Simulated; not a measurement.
# What HF and r²SCAN cost for C4H4NO

C4H4NO (SMILES C=C(C#N)[CH]O) has 10 atoms, and is taken here as neutral and with spin multiplicity 2. A run at the r²SCAN-D4/def2-SVP level (104 basis functions) finished in 7.9 s, on 2 threads of an Intel Xeon at 2.5 GHz (Skylake/Cascade Lake).

Neighbour distances include: C–O 1.34 Å, C–N 1.15 Å, C–C 1.38 to 1.42 Å, O–H 0.97 Å. Single points, computed with an electronic-structure code. Settings: unrestricted. Each one ran with 2 threads of an Intel Xeon at 2.5 GHz (Skylake/Cascade Lake).

| Method | Basis | Energy (hartree) | Wall time | Notes |
| --- | --- | --- | --- | --- |
| r²SCAN-D4 | def2-SVP (104 functions) | −284.35356 | 7.9 s | no search from other starts |
| HF | STO-3G (34 functions) | −279.44021 | 2.0 s |  |

No ratio is drawn from the two times, since the runs differ in settings. ⟨S²⟩ of the unrestricted determinant reaches 1.23, against 0.75 for a pure spin state. A busy host probably lengthened the run of HF/STO-3G.

The r²SCAN-D4/def2-SVP run was launched with `dft run input.yaml --threads 2 --pin off --max-ram 4350MiB --events-out events.jsonl --progress --plain --runs-dir runs`.

Times are wall-clock times, each measured once on a shared host, where other jobs can slow it. The program was a development build of December 2026, and later builds may differ in speed. Unless noted, its times include a search for a lower state from other starts. Results belong to these settings; their convergence is not shown here.
